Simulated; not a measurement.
# The cost of calculations on C3H8Ge2S

C3H8Ge2S (SMILES C=[C]1[CH2][GeH2][S][GeH2]1) has 14 atoms, and is taken here as neutral and with spin multiplicity 1. A run at the CCSD(T)/def2-SVP level (164 basis functions) needed 70 s, on 4 threads of an Arm Neoverse V1.

Neighbour distances include: Ge–S 2.24 Å, Ge–C 1.95 to 1.97 Å, C–C 1.34 to 1.50 Å, Ge–H 1.54 Å. Single points, run with an electronic-structure code. Each one ran with 4 threads of an Arm Neoverse V1.
- MP2 (def2-TZVPP, 343 functions; 26 frozen orbitals): 15 s; energy −4667.79030 hartree, correlation energy −1.17958 hartree
- CCSD(T) (def2-SVP, 164 functions; 26 frozen orbitals): 70 s; energy −4666.89064 hartree, correlation energy −1.07553 hartree

No cost ratio is given, since the runs differ in settings.

Another geometry was used too. Neighbour distances include: Ge–S 2.22 to 2.23 Å, Ge–C 1.97 to 2.00 Å, C–C 1.32 to 1.49 Å, Ge–H 1.51 to 1.52 Å. Single point, computed with an electronic-structure code. Settings: def2-SVP (164 functions); no search from other starts. r²SCAN-D4 took 3.3 s on 4 threads of an Arm Neoverse V1. Result: energy −4670.51665 hartree.

The CCSD(T)/def2-SVP run was launched with `dft run input.yaml --threads 4 --pin off --max-ram 7830MiB --events-out events.jsonl --progress --plain --runs-dir runs`.

Times are wall-clock times, each measured once on a shared host, where other jobs can slow it. The times of the program are those of a development build of December 2026. Unless noted, its times include a search for a lower state from other starts. Results belong to these settings; their convergence is not shown here.
